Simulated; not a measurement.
# NaZn4As3 at 2 levels of theory: results, times and hardware

The system is a crystal of composition NaZn4As3. A run at the r²SCAN level (8 atoms, 12×12×4 k mesh) needed 2.1 min, on 1 thread of an Arm Neoverse V1. Every run below took under five minutes.

Starting cell: 8 atoms, space group P-6m2, edges of 3.849, 3.849 and 10.519 Å, angles of 90°, 90° and 120°, 16.87 Å³ per atom. Relaxation of cell and atoms, computed with an electronic-structure code. Settings: plane waves to 420 eV with PAW; a 5×5×2 k mesh; no spin polarisation. PBE took 3.0 min on 1 thread of an Arm Neoverse V1. Result: relaxed volume 22.66 Å³/atom, no gap.

Another cell: 8 atoms, space group P-6m2, edges of 4.105, 4.105 and 12.331 Å, angles of 90°, 90° and 120°, 22.49 Å³ per atom. Single point with forces and stress, computed with an electronic-structure code. Settings: plane waves to 500 eV with PAW; a 12×12×4 k mesh; no spin polarisation. r²SCAN took 2.1 min on 1 thread of an Arm Neoverse V1. Result: no gap, pressure −2.2 GPa, largest force 0.158 eV/Å.

The r²SCAN run was launched with `dft run input.yaml --threads 1 --pin off --max-ram 2560MiB --backend cpu --events-out ev --progress --plain --runs-dir out`.

Each time is the wall time of a single run on a shared host, where other jobs can slow it. The program was a development build of December 2026, and later builds may differ in speed. Results belong to these settings; their convergence is not shown here.
